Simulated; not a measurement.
CuSn5: results and run times by method

CuSn5 has 6 atoms, and is taken here as neutral and with spin multiplicity 2. A run at the MP2/def2-TZVP level (295 basis functions) needed 81 s, on 4 threads of an Arm Neoverse V1, building on an earlier run.

Neighbour distances: Sn–Sn 2.83 to 3.20 Å, Cu–Sn 2.53 to 2.66 Å. Single points, computed with an electronic-structure code. Settings: unrestricted; no search from other starts. Each one ran with 4 threads of an Arm Neoverse V1.

Method     Basis                      Energy (hartree)  Correlation energy (hartree)  Dipole (D)  Wall time  Notes
PBE-D4     def2-TZVP (295 functions)  −2712.06168       –                             –           15 s       core potential; started from an earlier run
r²SCAN-D4  def2-TZVP (295 functions)  −2712.67089       –                             –           36 s       core potential; started from an earlier run
HF         STO-3G (153 functions)     −31437.16322      –                             –           2.0 min
B3LYP-D4   def2-TZVP (295 functions)  −2712.68905       –                             –           61 s       core potential; started from an earlier run
BHLYP-D4   def2-TZVP (295 functions)  −2711.85121       –                             –           43 s       core potential; started from an earlier run
PBE0-D4    def2-TZVP (295 functions)  −2712.07113       –                             1.05        43 s       core potential; started from an earlier run; also forces
MP2        def2-TZVP (295 functions)  −2707.91493       −2.08440                      –           81 s       29 frozen orbitals; core potential; started from an earlier run

No ratio to PBE-D4/def2-TZVP is drawn for the higher levels, because of different settings or a start from an earlier run. ⟨S²⟩ of the unrestricted determinant reaches 2.77, against 0.75 for a pure spin state.

The MP2/def2-TZVP run was launched with:
    dft run in.yaml --threads 4 --pin off --events-out ev --progress --plain --max-ram 6963MiB

Each time is the wall time of a single run on a shared host, where other jobs can slow it. The program was a development build of December 2026, and later builds may differ in speed. Results belong to these settings; their convergence is not shown here.
